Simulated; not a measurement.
# How long does CCSD(T) take for CH5FOSSi?

CH5FOSSi (SMILES CO[SiH](F)S) has 10 atoms, and is taken here as neutral and with spin multiplicity 1. A run at the CCSD(T)/def2-TZVPP level (247 basis functions) took 95 s, on 4 threads of an Intel Xeon at 2.8 GHz.

Neighbour distances include: Si–S 2.11 Å, Si–F 1.60 Å, Si–O 1.62 Å, C–O 1.42 Å. Single points, run with an electronic-structure code. Each run used 4 threads of an Intel Xeon at 2.8 GHz.

| Method | Basis | Energy (hartree) | Correlation energy (hartree) | HOMO–LUMO gap (eV) | Dipole (D) | Wall time | Notes |
| --- | --- | --- | --- | --- | --- | --- | --- |
| LDA | def2-TZVPP (247 functions) | −900.03038 | – | 5.86 | – | 1.4 s |  |
| revPBE-D4 | def2-TZVPP (247 functions) | −903.92921 | – | 5.93 | – | 2.4 s |  |
| B97M-V | def2-TZVPP (247 functions) | −903.88660 | – | 6.51 | – | 8.0 s |  |
| r²SCAN-D4 | def2-TZVPP (247 functions) | −903.96711 | – | 6.55 | 1.78 | 5.5 s | also forces |
| CAM-B3LYP-D4 | def2-TZVPP (247 functions) | −904.07865 | – | 10.52 | – | 4.0 s |  |
| HSE06-D4 | def2-TZVPP (247 functions) | −903.61452 | – | 7.35 | – | 3.5 s |  |
| PBE0-D4 | def2-TZVPP (247 functions) | −903.63877 | – | 8.14 | – | 3.2 s |  |
| PBE-QIDH | def2-TZVPP (247 functions) | −903.43988 | – | – | – | 5.5 s | 13 frozen orbitals |
| MP2 | def2-QZVPP (461 functions) | −902.87470 | −1.03444 | – | – | 20 s | 13 frozen orbitals |
| RPA@PBE | def2-TZVPP (247 functions) | −903.28245 | −1.53935 | – | – | 4.4 s | 13 frozen orbitals |
| CCSD(T) | def2-TZVPP (247 functions) | −902.83980 | −1.03088 | – | – | 95 s | 13 frozen orbitals |

With matching settings and hardware, PBE-QIDH/def2-TZVPP took about 3.9 times as long as LDA/def2-TZVPP, RPA@PBE/def2-TZVPP about 3.1 times and CCSD(T)/def2-TZVPP about 67 times. No ratio to LDA/def2-TZVPP is drawn for r²SCAN-D4/def2-TZVPP or MP2/def2-QZVPP, since the runs differ in settings.

The CCSD(T)/def2-TZVPP run was launched with `dft run in.yaml --threads 4 --pin off --events-out ev --progress --plain --max-ram 10444MiB`.

Each time is the wall time of a single run on a shared host, where other jobs can slow it. The program was a development build of December 2026, and later builds may differ in speed. Unless noted, its times include a search for a lower state from other starts. The results hold for the settings shown, and need not be converged.
